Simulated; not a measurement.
# How long does CCSD(T) take for CH3S2?

CH3S2 has 6 atoms, and is taken here as neutral and with spin multiplicity 2. A run at the CCSD(T)/def2-TZVPP level (157 basis functions) needed 71 s, on 2 threads of an Arm Neoverse V1.

Neighbour distances: C–S 1.70 to 1.73 Å, S–H 1.34 to 1.40 Å. Single points, computed with an electronic-structure code. Settings: def2-TZVPP (157 functions); unrestricted. Hardware for each run: 2 threads of an Arm Neoverse V1.

| Method | Energy (hartree) | Correlation energy (hartree) | Wall time | Notes |
| --- | --- | --- | --- | --- |
| PBE-D4 | −835.79561 | – | 2.6 s |  |
| r²SCAN-D4 | −836.10629 | – | 6.5 s |  |
| B3LYP-D4 | −836.22318 | – | 3.9 s |  |
| PBE0-D4 | −835.85697 | – | 3.8 s |  |
| ωB97M-V | −836.10508 | – | 13 s |  |
| CCSD(T) | −835.13673 | −0.58248 | 71 s | 11 frozen orbitals |

No ratio to PBE-D4 is drawn for the higher levels, because of different settings or searches for a lower state.

The CCSD(T) run was launched with `dft run in.yaml --threads 2 --pin off --events-out ev --progress --plain --max-ram 4352MiB`.

Each time is the wall time of a single run on a host shared with other jobs, which makes it rough. The program was a development build of December 2026, and later builds may differ in speed. Unless noted, its times include a search for a lower state from other starts. Results belong to these settings; their convergence is not shown here.
